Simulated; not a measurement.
# The cost of calculations on Mg15O16

The system is a supercell of composition Mg15O16 with a charge of −2 per cell. A run at the HSE06 level (31 atoms, 1×1×1 shifted k mesh) took 6.7 s, on 8 threads of an Intel Xeon 6975P-C (Granite Rapids).

Cell: 31 atoms, edges of 7.369 Å, angles of 109.5°, 9.94 Å³ per atom. Single points with forces, computed with an electronic-structure code. Settings: a 1×1×1 shifted k mesh; no spin polarisation. Each run used 8 threads of an Intel Xeon 6975P-C (Granite Rapids).

| Method | Basis | Gap (eV) | Largest force (eV/Å) | Wall time |
| --- | --- | --- | --- | --- |
| LDA | PAW (an earlier set), 420 eV | 6.71 | 0.211 | 0.88 s |
| PBEsol | PAW (an earlier set), 420 eV | 6.72 | 0.067 | 0.83 s |
| r²SCAN | PAW (an earlier set), 500 eV | 7.73 | 0.117 | 1.4 s |
| HSE06 | PAW (an earlier set), 420 eV | 8.69 | 0.147 | 6.7 s |

No ratio to LDA is drawn for r²SCAN or HSE06, because of different settings or a very short run. From LDA to HSE06 the gap goes from 6.71 to 8.69 eV.

The HSE06 run was launched with `dft run input.yaml --threads 8 --pin off --max-ram 18841MiB --backend cpu --events-out ev --progress --plain --runs-dir out`.

Times are wall-clock times, each measured once on a host shared with other jobs, which makes it rough. The program was a development build of December 2026, and later builds may differ in speed. Gaps lie between the cell's highest filled and lowest empty level on the k mesh. The 1×1×1 mesh is coarse, and a denser one would cost more. The results hold for the settings shown, and need not be converged.
